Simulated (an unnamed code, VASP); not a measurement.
# Si15C16H at 4 levels of theory: results, times and hardware

The system is a supercell of composition Si15C16H with a charge of +1 per cell. A run at the HSE06 level (32 atoms, 1×1×1 shifted k mesh) finished in 9.5 min in VASP, with 1 MPI rank on an Intel Xeon.

Cell: 32 atoms, edges of 6.188, 6.188 and 10.129 Å, angles of 90°, 90° and 120°, 10.50 Å³ per atom. Single points with forces, stress and populations, run with VASP 6.6.1. Settings: a 1×1×1 shifted k mesh; spin-polarised; symmetry off; total moment held.

| Method | Basis | Largest force (eV/Å) | Net moment (μB) | Wall time | Hardware | Notes |
| --- | --- | --- | --- | --- | --- | --- |
| PBE | PAW (C, H, Si), 520 eV | 0.036 | 2.00 | 2.3 min | 1 MPI rank, AMD EPYC (Zen 5) |  |
| r²SCAN | PAW (C, H, Si), 580 eV | 0.184 | 2.00 | 6.2 min | 1 MPI rank, AMD EPYC (Zen 5) |  |
| HSE06 | PAW (C, H, Si), 520 eV | 0.289 | 2.00 | 9.5 min | 1 MPI rank, Intel Xeon | PRECFOCK = Fast; also field gradients |

No ratio to PBE is drawn for r²SCAN or HSE06, since the runs differ in hardware or settings. The times of r²SCAN and HSE06 include a first step with PBE, which took 2.1 min and 1.7 min.

The cell is the same as above. Single points with forces, run with the unnamed code. Settings: a 1×1×1 shifted k mesh; spin-polarised; total moment held. Each run used one NVIDIA H100 GPU and 2 threads of an AMD EPYC 7R13 (Zen 3).

| Method | Basis | Gap (eV) | Largest force (eV/Å) | Net moment (μB) |
| --- | --- | --- | --- | --- |
| LDA | PAW (an earlier set), 420 eV | none | 0.452 | 2.00 |
| r²SCAN | PAW (an earlier set), 500 eV | 0.43 | 0.222 | 2.00 |

Each step of the HSE06 run was launched with `mpirun -np 1 vasp_std > vasp.out`.

Times are wall-clock times, each measured once on a shared host, where other jobs can slow it. The unnamed code was a development build of December 2026. Gaps lie between the cell's highest filled and lowest empty level on the k mesh. The 1×1×1 mesh is coarse, and a denser one would cost more. The results hold for the settings shown, and need not be converged.
